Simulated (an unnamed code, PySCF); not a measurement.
# What PBE and full CI cost for CH5P

CH5P has 7 atoms, and is taken here with a charge of +1 and with spin multiplicity 2. A run at the full CI/STO-3G level (19 basis functions) finished in 20 s in the unnamed code, on 1 thread of an Arm Neoverse V2.

Neighbour distances: C–P 1.69 Å, P–H 1.38 to 1.43 Å, C–H 1.09 Å. Single points, computed with the unnamed code. Settings: STO-3G (19 functions); unrestricted. Hardware for each run: 1 thread of an Arm Neoverse V2.

| Method | Energy (hartree) | Correlation energy (hartree) | Wall time | Notes |
| --- | --- | --- | --- | --- |
| PBE | −377.55912 | – | 1.6 s |  |
| SVWN5 | −376.08668 | – | 0.94 s |  |
| r²SCAN | −377.75654 | – | 3.9 s |  |
| HF | −376.94306 | – | 0.10 s |  |
| HSE06 | −377.61599 | – | 2.3 s |  |
| PBE0 | −377.62580 | – | 1.8 s |  |
| ωB97M-V | −377.80116 | – | 22 s |  |
| B2PLYP | −377.56654 | – | 2.0 s | 6 frozen orbitals |
| MP2 | −377.02501 | −0.08195 | 0.10 s | 6 frozen orbitals |
| RPA@PBE | −377.11952 | −0.18845 | 1.9 s | 6 frozen orbitals |
| CCSD(T) | −377.06223 | −0.11917 | 0.20 s | 6 frozen orbitals |
| CCSDT | −377.06254 | −0.11948 | 0.69 s | 6 frozen orbitals |
| CCSDT(Q) | −377.06259 | −0.11953 | 0.91 s | 6 frozen orbitals |
| CCSDTQ | −377.06260 | −0.11954 | 28 s | 6 frozen orbitals |
| full CI | −377.06259 | – | 20 s | 6 frozen orbitals |

No ratio to PBE is drawn for the higher levels, because of different settings or searches for a lower state. CCSDTQ lies 0.37 millihartree below CCSD(T).

The geometry is the same as above. Single points, run with PySCF 2.14.0. Settings: STO-3G (19 functions); unrestricted. Hardware for each run: 1 thread of an Arm Neoverse V1.

| Method | Energy (hartree) | Correlation energy (hartree) | Notes |
| --- | --- | --- | --- |
| PBE | −377.55912 | – |  |
| r²SCAN | −377.75655 | – |  |
| B3LYP | −377.79915 | – |  |
| B2PLYP | −377.56654 | – | 6 frozen orbitals |
| MP2 | −377.02501 | −0.08195 | 6 frozen orbitals |
| CISD | −377.05486 | −0.11179 | 6 frozen orbitals |
| CCSD(T) | −377.06223 | −0.11917 | 6 frozen orbitals |
| CCSDT | −377.06254 | −0.11948 | 6 frozen orbitals |

CCSDT lies 0.31 millihartree below CCSD(T).

The full CI run was launched with `dft run in.yaml --threads 1 --pin off --max-ram 2610MiB --events-out events.jsonl --progress --plain --runs-dir runs`.

Times are wall-clock times, each measured once on a host shared with other jobs, which makes it rough. The times of the unnamed code are those of a development build of December 2026. Unless noted, its times include a search for a lower state from other starts. The results hold for the settings shown, and need not be converged.
